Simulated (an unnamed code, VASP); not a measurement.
How long does r²SCAN take for Sc6?

The system is a slab of composition Sc6. A run at the r²SCAN level (6 atoms, 11×11×1 k mesh) needed 15 min in VASP, with 1 MPI rank on an Intel Xeon.

Starting cell: 6 atoms, edges of 3.278, 3.278 and 28.695 Å, angles of 90°, 90° and 60°. Relaxation of the atoms, run with the unnamed code. Settings: plane waves to 420 eV with PAW; a 12×12×1 k mesh; no spin polarisation; PBEsol. Result: no gap.

Another structure of this composition: 6 atoms, edges of 3.331, 3.331 and 28.954 Å, angles of 90°, 90° and 60°. Single point with forces and stress, computed with VASP 6.6.1. Settings: plane waves to 440 eV with PAW (Sc_sv); an 11×11×1 k mesh; no spin polarisation. r²SCAN took 15 min with 1 MPI rank on an Intel Xeon. Result: no gap, largest force 0.182 eV/Å.

The time of r²SCAN includes a first step with PBE, which took 4.3 min.

Each step of the r²SCAN run was launched with:
    mpirun -np 1 vasp_std > vasp.out

Each time is the wall time of a single run on a host shared with other jobs, which makes it rough. The unnamed code was a development build of December 2026. The results hold for the settings shown, and need not be converged.
